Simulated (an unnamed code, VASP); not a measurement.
# MoSi2: results and run times by method

The system is a crystal of composition MoSi2. A relaxation of cell and atoms at the r²SCAN+rVV10 level (3 atoms, 8×8×8 k mesh) finished in 3.8 min in VASP, with 1 MPI rank on an Intel Xeon.

Starting cell: 3 atoms, space group Fm-3m, edges of 4.105 Å, angles of 60°, 16.30 Å³ per atom. Relaxation of cell and atoms, computed with VASP 6.6.1. Settings: plane waves to 550 eV with PAW (Mo_sv, Si); an 8×8×8 k mesh; no spin polarisation. r²SCAN+rVV10 took 3.8 min with 1 MPI rank on an Intel Xeon. Result: relaxed volume 16.40 Å³/atom, no gap.

The time of r²SCAN+rVV10 includes a first relaxation with PBE, which took 24 s.

Starting cell: 3 atoms, space group Fm-3m, edges of 4.124 Å, angles of 60°, 16.53 Å³ per atom. Relaxation of cell and atoms, run with the unnamed code. Settings: plane waves to 420 eV with PAW; a 10×10×10 k mesh; no spin polarisation. PBE result: relaxed volume 16.73 Å³/atom, no gap.

Each step of the r²SCAN+rVV10 run was launched with `mpirun -np 1 vasp_std > vasp.out`.

Times are wall-clock times, each measured once on a host shared with other jobs, which makes it rough. The unnamed code was a development build of December 2026. Results belong to these settings; their convergence is not shown here.
